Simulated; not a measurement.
# Timings for Y2HgO4: PBE and r²SCAN

The system is a crystal of composition Y2HgO4. A run at the r²SCAN level (14 atoms, 4×4×4 k mesh) took 35 s, on 1 thread of an Arm Neoverse V1.

Cell: 14 atoms, space group Fd-3m, edges of 6.872 Å, angles of 60°, 16.39 Å³ per atom. Single points with forces, stress, populations, fields on a grid and field gradients, computed with an electronic-structure code. Settings: a 4×4×4 k mesh; no spin polarisation. Each one ran with 1 thread of an Arm Neoverse V1.
- PBE (plane waves to 420 eV with PAW): 15 s; gap 1.24 eV, pressure −1.5 GPa, largest force 0.123 eV/Å
- r²SCAN (plane waves to 500 eV with PAW): 35 s; gap 1.64 eV, pressure −4.1 GPa, largest force 0.071 eV/Å

No ratio is drawn from the two times, since the runs differ in settings.

The r²SCAN run was launched with `dft run input.yaml --threads 1 --pin off --max-ram 2560MiB --backend cpu --events-out ev --progress --plain --runs-dir out`.

Each time is the wall time of a single run on a shared host, where other jobs can slow it. The times of the program are those of a development build of December 2026. Gaps are read on the k mesh, which can miss the band edges. Results belong to these settings; their convergence is not shown here.
